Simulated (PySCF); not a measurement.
# C6H7FO at 3 levels of theory: results, times and hardware

C6H7FO (SMILES CCc1ccc(F)o1) has 15 atoms, and is taken here as neutral and with spin multiplicity 1. An NMR calculation at the PBE0/pcSseg-1 level (171 basis functions) took 24 s in PySCF, on 1 thread of an Intel Xeon Platinum 8488C (Sapphire Rapids).

Neighbour distances: C–F 1.33 Å, C–O 1.34 to 1.36 Å, C–C 1.35 to 1.53 Å, C–H 1.07 to 1.09 Å. NMR calculations, computed with PySCF 2.14.0 (with in-house routines). Settings: density fitting. Each one ran with 1 thread of an Intel Xeon Platinum 8488C (Sapphire Rapids).
- B3LYP (pcseg-1, 147 functions): 12 s; mean C shielding 98.3 ppm, mean H shielding 29.00 ppm, HOMO–LUMO gap 6.31 eV
- LC-ωPBE (aug-cc-pVDZ, 247 functions; also field gradients): 51 s; mean C shielding 109.7 ppm, mean H shielding 28.92 ppm, HOMO–LUMO gap 9.70 eV
- PBE0 (pcSseg-1, 171 functions; also field gradients): 24 s; mean C shielding 92.2 ppm, mean H shielding 28.77 ppm, HOMO–LUMO gap 6.75 eV

No ratio to B3LYP/pcseg-1 is drawn for LC-ωPBE/aug-cc-pVDZ or PBE0/pcSseg-1, since the runs differ in settings.

Times are wall-clock times, each measured once on a host shared with other jobs, which makes it rough. Results belong to these settings; their convergence is not shown here.
